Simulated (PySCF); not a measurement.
# What KT3 and PBE0 cost for C7H4FNO

C7H4FNO (SMILES O=C=Nc1cccc(F)c1) has 14 atoms, and is taken here as neutral and with spin multiplicity 1. An NMR calculation at the PBE0/pcSseg-2 level (416 basis functions) needed 80 s in PySCF, on 2 threads of an Intel Xeon Platinum 8259CL (Cascade Lake). Every run below took under five minutes.

Neighbour distances include: C–F 1.34 Å, C–O 1.16 Å, C–N 1.20 to 1.39 Å, C–C 1.38 to 1.39 Å. NMR calculations, computed with PySCF 2.14.0 (with in-house routines). Settings: pcSseg-2 (416 functions); density fitting. Each one ran with 2 threads of an Intel Xeon Platinum 8259CL (Cascade Lake).
- KT3: 1.7 min; mean C shielding 55.8 ppm, mean H shielding 24.71 ppm, HOMO–LUMO gap 4.35 eV
- B97-2: 70 s; mean C shielding 49.5 ppm, mean H shielding 24.50 ppm, HOMO–LUMO gap 5.89 eV
- PBE0 (also field gradients): 80 s; mean C shielding 47.5 ppm, mean H shielding 24.32 ppm, HOMO–LUMO gap 6.16 eV
- ωB97X-D: 92 s; mean C shielding 45.9 ppm, mean H shielding 24.41 ppm, HOMO–LUMO gap 9.57 eV

With matching settings and hardware, ωB97X-D took about as long as KT3. No ratio to KT3 is drawn for PBE0, since the runs differ in settings.

Each time is the wall time of a single run on a host shared with other jobs, which makes it rough. The results hold for the settings shown, and need not be converged.
